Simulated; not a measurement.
# Timings for Si5H12: PBE, HSE06 and more

The system is Si5H12 in a periodic box. A run at the HSE06 level (17 atoms, 1×1×1 k mesh) needed 17 s, on 8 threads of an Arm Neoverse V1.

Cell: 17 atoms, edges of 15.000 Å, angles of 90°. Single points with forces, computed with an electronic-structure code. Settings: a 1×1×1 k mesh; no spin polarisation. Each run used 8 threads of an Arm Neoverse V1.

| Method | Basis | Gap (eV) | Largest force (eV/Å) | Wall time |
| --- | --- | --- | --- | --- |
| LDA | PAW, 420 eV | 5.64 | 0.272 | 2.0 s |
| PBE | PAW, 420 eV | 5.74 | 0.015 | 3.4 s |
| r²SCAN | PAW, 500 eV | 6.23 | 0.192 | 34 s |
| HSE06 | PAW, 420 eV | 6.80 | 0.170 | 17 s |

On like hardware and at like settings, HSE06 took about 5.0 times as long as PBE. No ratio to PBE is drawn for r²SCAN, since the runs differ in settings. The gap is 1.06 eV wider with HSE06 than with PBE.

The HSE06 run was launched with `dft run input.yaml --threads 8 --pin off --max-ram 32768MiB --backend cpu --events-out ev --progress --plain --runs-dir out`.

Each time is the wall time of a single run on a shared host, where other jobs can slow it. The times of the program are those of a development build of December 2026. Gaps lie between the cell's highest filled and lowest empty level on the k mesh. The results hold for the settings shown, and need not be converged.
